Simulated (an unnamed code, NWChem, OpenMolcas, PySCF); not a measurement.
How long does CCSD(T) take for C2H6O3S?

C2H6O3S (SMILES COS(=O)OC) has 12 atoms, and is taken here as neutral and with spin multiplicity 1. A run at the CCSD(T)/def2-TZVPP level (281 basis functions) needed 7.1 min in the unnamed code, on 4 threads of an Arm Neoverse V1.

Neighbour distances: S–O 1.44 to 1.63 Å, C–O 1.42 to 1.43 Å, C–H 1.09 Å. Single points, computed with the unnamed code. Each run used 4 threads of an Arm Neoverse V1.

Method      Basis                       Energy (hartree)  Correlation energy (hartree)  HOMO–LUMO gap (eV)  Dipole (D)  Wall time  Notes
LDA         def2-TZVPP (281 functions)  −700.09613        –                             5.83                –           1.6 s
BLYP-D4     def2-TZVPP (281 functions)  −703.74500        –                             5.88                –           2.7 s
B97M-V      def2-TZVPP (281 functions)  −703.62608        –                             6.53                –           12 s
r²SCAN-D4   def2-TZVPP (281 functions)  −703.61960        –                             6.41                3.24        6.0 s      also forces
HSE06-D4    def2-TZVPP (281 functions)  −703.30840        –                             7.54                –           4.4 s
PBE0-D4     def2-TZVPP (281 functions)  −703.33067        –                             8.33                –           3.9 s
r²SCAN0-D4  def2-TZVPP (281 functions)  −703.56542        –                             8.69                –           6.5 s
B2PLYP      def2-TZVPP (281 functions)  −703.45298        –                             –                   –           8.0 s      10 frozen orbitals
MP2         def2-QZVPP (535 functions)  −702.80910        −1.34241                      –                   –           35 s       10 frozen orbitals
RPA@PBE     def2-TZVPP (281 functions)  −703.31489        −1.96341                      –                   –           12 s       10 frozen orbitals
CCSD(T)     def2-TZVPP (281 functions)  −702.76647        −1.32748                      –                   –           7.1 min    10 frozen orbitals

With matching settings and hardware, B2PLYP/def2-TZVPP took about 4.9 times as long as LDA/def2-TZVPP, RPA@PBE/def2-TZVPP about 7.3 times and CCSD(T)/def2-TZVPP about 260 times. No ratio to LDA/def2-TZVPP is drawn for r²SCAN-D4/def2-TZVPP or MP2/def2-QZVPP, since the runs differ in settings.

Another geometry was used too. Neighbour distances: S–O 1.43 to 1.67 Å, C–O 1.40 to 1.41 Å, C–H 1.09 Å. Single points, computed with PySCF 2.14.0. Settings: 6-31G* (100 functions). Each one ran with 1 thread of an Arm Neoverse V1.

Method   Energy (hartree)  Correlation energy (hartree)  HOMO–LUMO gap (eV)  Dipole (D)  Notes
PBE      −703.07963        –                             5.86                2.47
r²SCAN   −703.40324        –                             6.39                2.60
PBE0     −703.11560        –                             8.36                2.64
B2PLYP   −703.14475        –                             –                   –           10 frozen orbitals
CCSD(T)  −702.22378        −0.99594                      –                   –           10 frozen orbitals

Neighbour distances: S–O 1.44 to 1.63 Å, C–O 1.42 to 1.43 Å, C–H 1.09 Å. Single points, run with OpenMolcas 26.06. Settings: 6-31G* (100 functions). Each one ran with 1 thread of an Arm Neoverse N1.

Method   Energy (hartree)  Correlation energy (hartree)  HOMO–LUMO gap (eV)  Dipole (D)  Notes
PBE      −703.08015        –                             5.98                3.08        also forces
r²SCAN   −703.40537        –                             6.52                3.24        also forces
HF       −701.23456        –                             16.15               3.78        also forces
PBE0     −703.11821        –                             8.48                3.29        also forces
B2PLYP   −703.14718        –                             –                   –           10 frozen orbitals
MP2      −702.16099        −0.92643                      –                   –           10 frozen orbitals
CCSD(T)  −702.22705        −0.99249                      –                   –           10 frozen orbitals; Cholesky decomposition

Another geometry was used too. Neighbour distances: S–O 1.44 to 1.63 Å, C–O 1.42 to 1.43 Å, C–H 1.09 Å. No bond of normal length joins C2H5O3S and H, which come within 1.97 Å. The geometry need not be a minimum. Single points, run with NWChem 7.3.0. Settings: 6-31G* (100 functions). Each one ran with 1 thread of an Intel Xeon 6975P-C (Granite Rapids).

Method  Energy (hartree)  Correlation energy (hartree)  HOMO–LUMO gap (eV)  Dipole (D)  Notes
SVWN5   −699.77127        –                             3.80                3.00
HF      −701.08980        –                             12.50               3.72
PBE0    −702.99411        –                             5.98                3.17
MP2     −702.03513        −0.94533                      –                   –           10 frozen orbitals

The CCSD(T)/def2-TZVPP run was launched with:
    dft run in.yaml --threads 4 --pin off --events-out ev --progress --plain --max-ram 10444MiB

Times are wall-clock times, each measured once on a shared host, where other jobs can slow it. The unnamed code was a development build of December 2026, and later builds may differ in speed. Unless noted, its times include a search for a lower state from other starts. The results hold for the settings shown, and need not be converged.
